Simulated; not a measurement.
RuNH2: results and run times by method

RuNH2 has 4 atoms, and is taken here with a charge of +1 and with spin multiplicity 3, which need not be its ground state. A run at the RPA@PBE/def2-SVP level (55 basis functions) finished in 35 s, on 1 thread of an AMD EPYC 7R13 (Zen 3). Every run below took under five minutes.

Neighbour distances: Ru–N 1.87 Å, N–H 1.01 Å. Single points, computed with an electronic-structure code. Settings: def2-SVP (55 functions); unrestricted; core potential. Each one ran with 1 thread of an AMD EPYC 7R13 (Zen 3).

Method   Energy (hartree)  Correlation energy (hartree)  Wall time  Notes
PBE      −150.39513        –                             29 s
revPBE   −150.48924        –                             28 s
r²SCAN   −150.44437        –                             1.7 min
HF       −149.41563        –                             9.0 s
B3LYP    −150.47102        –                             49 s
PBE0     −150.36186        –                             44 s
ωB97M-V  −150.31640        –                             35 s
B2PLYP   −150.17022        –                             43 s       5 frozen orbitals
RPA@PBE  −149.87916        −0.54277                      35 s       5 frozen orbitals

No ratio to PBE is drawn for the higher levels, because of searches for a lower state. ⟨S²⟩ of the unrestricted determinant reaches 2.94, against 2.00 for a pure spin state.

The RPA@PBE run was launched with:
    dft run in.yaml --threads 1 --pin off --events-out ev --progress --plain --max-ram 4096MiB --backend cpu

Each time is the wall time of a single run on a shared host, where other jobs can slow it. The program was a development build of December 2026, and later builds may differ in speed. Unless noted, its times include a search for a lower state from other starts. Results belong to these settings; their convergence is not shown here.
